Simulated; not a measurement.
# Sn2SCl6: results and run times by method

Sn2SCl6 has 9 atoms, and is taken here as neutral and with spin multiplicity 3, which need not be its ground state. A run at the PBE0-D4/def2-SVP level (178 basis functions) took 14 s, on 4 threads of an Arm Neoverse V1. Every run below took under a minute.

Neighbour distances: Sn–Cl 2.34 to 2.35 Å, Sn–S 2.43 Å. Single points, run with an electronic-structure code. Settings: def2-SVP (178 functions); unrestricted; no search from other starts; core potential. Hardware for each run: 4 threads of an Arm Neoverse V1.

| Method | Energy (hartree) | Wall time | Notes |
| --- | --- | --- | --- |
| PBE-D4 | −3585.92336 | 24 s | started from an earlier run |
| r²SCAN-D4 | −3587.17872 | 24 s | started from an earlier run |
| PBE0-D4 | −3586.18064 | 14 s |  |

No ratio to PBE-D4 is drawn for r²SCAN-D4 or PBE0-D4, because of different settings or a start from an earlier run.

The PBE0-D4 run was launched with `dft run in.yaml --threads 4 --pin off --events-out ev --progress --plain --max-ram 4787MiB`.

Times are wall-clock times, each measured once on a host shared with other jobs, which makes it rough. The times of the program are those of a development build of December 2026. Results belong to these settings; their convergence is not shown here.
